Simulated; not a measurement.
# CrO3Br: results and run times by method

CrO3Br has 5 atoms, and is taken here as neutral and with spin multiplicity 2. A run at the PBE0-D4/def2-TZVPD level (225 basis functions) needed 21 s, on 4 threads of an AMD EPYC 7B13 (Zen 3), building on an earlier run. Every run below took under a minute.

Neighbour distances: Cr–Br 2.41 Å, Cr–O 1.60 Å. Single points, computed with an electronic-structure code. Settings: def2-TZVPD (225 functions); unrestricted; no search from other starts; started from an earlier run. Hardware for each run: 4 threads of an AMD EPYC 7B13 (Zen 3).

| Method | Energy (hartree) | Wall time |
| --- | --- | --- |
| PBE-D4 | −3843.65632 | 13 s |
| r²SCAN-D4 | −3844.31006 | 24 s |
| PBE0-D4 | −3843.62842 | 21 s |

No ratio to PBE-D4 is drawn for r²SCAN-D4 or PBE0-D4, because of a start from an earlier run.

The PBE0-D4 run was launched with `dft run in.yaml --threads 4 --pin off --events-out ev --progress --plain --max-ram 3916MiB`.

Times are wall-clock times, each measured once on a shared host, where other jobs can slow it. The program was a development build of December 2026, and later builds may differ in speed. The results hold for the settings shown, and need not be converged.
